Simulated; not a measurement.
# C3H3FSi: results and run times by method

C3H3FSi has 8 atoms, and is taken here as neutral and with spin multiplicity 1. A geometry optimisation at the BHLYP/6-31G level (55 basis functions) needed 68 s, on 1 thread of an Arm Neoverse V1. Every run below took under five minutes.

Neighbour distances at the start include: Si–C 2.11 to 2.29 Å, C–F 1.39 Å, C–C 1.25 to 1.29 Å, Si–H 1.45 to 1.48 Å. Geometry optimisations, computed with an electronic-structure code.
- PBE-D4 (def2-SVP, 89 functions): 18 s on 2 threads of an Arm Neoverse V1; energy −504.65512 hartree, dipole 1.94 D
- BHLYP (6-31G, 55 functions; unrestricted): 68 s on 1 thread of an Arm Neoverse V1; energy −505.02083 hartree, dipole 3.93 D

No cost ratio is given, since the runs differ in hardware and settings.

The BHLYP/6-31G run was launched with `dft run input.yaml --threads 1 --pin off --max-ram 2048MiB --backend cpu --events-out ev --progress --plain --runs-dir out`.

Each time is the wall time of a single run on a host shared with other jobs, which makes it rough. The times of the program are those of a development build of December 2026. Unless noted, its times include a search for a lower state from other starts. The results hold for the settings shown, and need not be converged.
